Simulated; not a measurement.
# W23Se47Cl at 3 levels of theory: results, times and hardware

The system is a supercell of composition W23Se47Cl. A run at the HSE06 level (71 atoms, 1×1×1 shifted k mesh) took 2.4 min, on one NVIDIA H100 GPU and 4 threads of an AMD EPYC 7R13 (Zen 3), building on an earlier run.

Cell: 71 atoms, edges of 11.258, 11.258 and 12.826 Å, angles of 90°, 90° and 120°, 19.83 Å³ per atom. Single points with forces, computed with an electronic-structure code. Settings: spin-polarised; total moment held. Each one ran with one NVIDIA H100 GPU and 4 threads of an AMD EPYC 7R13 (Zen 3).
- PBE (plane waves to 420 eV with PAW (an earlier set); 2×2×2 shifted mesh; started from an earlier run; also populations, field gradients and analysis of states): 54 s; gap 0.06 eV, largest force 0.193 eV/Å, net moment 3.00 μB
- r²SCAN (plane waves to 500 eV with PAW (an earlier set); 2×2×2 shifted mesh): 38 s; gap 0.22 eV, largest force 0.417 eV/Å, net moment 3.00 μB
- HSE06 (plane waves to 420 eV with PAW (an earlier set); 1×1×1 shifted mesh; started from an earlier run; also populations, field gradients and analysis of states): 2.4 min; largest force 0.593 eV/Å

No ratio to PBE is drawn for r²SCAN or HSE06, since the runs differ in settings. At one k point in this cell, the results of HSE06 may be off.

Times are wall-clock times, each measured once on a shared host, where other jobs can slow it. Other jobs may have used the GPU too. The times of the program are those of a development build of December 2026. With spin, its times can include a search for a lower state. Gaps lie between the cell's highest filled and lowest empty level on the k mesh. The results hold for the settings shown, and need not be converged.
